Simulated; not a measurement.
Timings for ZrI2Cl2: MP2 and CCSD(T)

ZrI2Cl2 has 5 atoms, and is taken here as neutral and with spin multiplicity 3, which need not be its ground state. A run at the CCSD(T)/def2-SVP level (119 basis functions) needed 3.5 min, on 2 threads of an Intel Xeon Platinum 8259CL (Cascade Lake).

Neighbour distances: I–I 3.22 Å, Zr–I 2.87 Å, Zr–Cl 2.34 Å. Single points, run with an electronic-structure code. Settings: unrestricted; core potential. Each one ran with 2 threads of an Intel Xeon Platinum 8259CL (Cascade Lake).

Method   Basis                       Energy (hartree)  Correlation energy (hartree)  Wall time  Notes
MP2      def2-TZVPP (240 functions)  −1560.80734       −1.68039                      93 s       18 frozen orbitals
CCSD(T)  def2-SVP (119 functions)    −1559.54926       −0.76816                      3.5 min    18 frozen orbitals

No cost ratio is given, since the runs differ in settings.

The CCSD(T)/def2-SVP run was launched with:
    dft run input.yaml --threads 2 --pin off --max-ram 5220MiB --events-out events.jsonl --progress --plain --runs-dir runs

Each time is the wall time of a single run on a host shared with other jobs, which makes it rough. The times of the program are those of a development build of December 2026. Unless noted, its times include a search for a lower state from other starts. Results belong to these settings; their convergence is not shown here.
